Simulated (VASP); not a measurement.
# The cost of calculations on Hf2S4

The system is a slab of composition Hf2S4. A run at the r²SCAN-D3(BJ) level (6 atoms, 9×9×1 k mesh) finished in 14 min in VASP, with 1 MPI rank on an AMD EPYC 9R45 (Zen 5).

Cell: 6 atoms, edges of 3.618, 3.618 and 23.321 Å, angles of 90°, 90° and 120°. Single points with forces and stress, computed with VASP 6.6.1. Settings: a 9×9×1 k mesh; no spin polarisation.

| Method | Basis | Gap (eV) | Largest force (eV/Å) | Wall time | Hardware |
| --- | --- | --- | --- | --- | --- |
| PBE-D3(BJ) | PAW (Hf_pv, S), 400 eV | 1.11 | 0.074 | 2.9 min | 1 MPI rank, AMD EPYC (Zen 5) |
| r²SCAN-D3(BJ) | PAW (Hf_pv, S), 520 eV | 1.47 | 0.278 | 14 min | 1 MPI rank, AMD EPYC 9R45 (Zen 5) |

No ratio is drawn from the two times, since the runs differ in hardware and settings. The time of r²SCAN-D3(BJ) includes a first step with PBE, which took 1.9 min.

Each step of the r²SCAN-D3(BJ) run was launched with `mpirun -np 1 vasp_std > vasp.out`.

Each time is the wall time of a single run on a host shared with other jobs, which makes it rough. Gaps lie between the cell's highest filled and lowest empty level on the k mesh. Results belong to these settings; their convergence is not shown here.
